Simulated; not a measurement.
# SiN2F at 3 levels of theory: results, times and hardware

SiN2F (SMILES [N-]=N[Si]F) has 4 atoms, and is taken here with a charge of −1 and with spin multiplicity 1. A run at the CCSD(T)/def2-TZVPPD level (162 basis functions) took 13 s, on 2 threads of an Intel Xeon 6975P-C (Granite Rapids).

Neighbour distances: Si–F 1.75 Å, Si–N 1.77 Å, N–N 1.16 Å. Single points, computed with an electronic-structure code. Each one ran with 2 threads of an Intel Xeon 6975P-C (Granite Rapids).

| Method | Basis | Energy (hartree) | Correlation energy (hartree) | HOMO–LUMO gap (eV) | Wall time | Notes |
| --- | --- | --- | --- | --- | --- | --- |
| PBE0 | def2-TZVPD (157 functions) | −498.63291 | – | 2.60 | 1.2 s | also forces |
| CCSD(T) | def2-TZVPPD (162 functions) | −498.17922 | −0.82022 | – | 13 s | 8 frozen orbitals |

No ratio is drawn from the two times, since the runs differ in settings. The highest filled level lies above zero in at least one run, where the extra charge is then held only by the finite basis.

Another geometry was used too. Neighbour distances: Si–F 1.75 Å, Si–N 1.66 Å, N–N 1.20 Å. Single point, computed with an electronic-structure code. Settings: def2-SVPD (87 functions); no search from other starts. r²SCAN-D4 took 0.50 s on 2 threads of an Intel Xeon 6975P-C (Granite Rapids). Result: energy −498.49431 hartree, HOMO–LUMO gap 0.73 eV.

The highest filled level lies above zero in at least one run, where the extra charge is then held only by the finite basis.

The CCSD(T)/def2-TZVPPD run was launched with `dft run input.yaml --threads 2 --pin off --max-ram 4350MiB --events-out events.jsonl --progress --plain --runs-dir runs`.

Each time is the wall time of a single run on a shared host, where other jobs can slow it. The times of the program are those of a development build of December 2026. Unless noted, its times include a search for a lower state from other starts. Results belong to these settings; their convergence is not shown here.
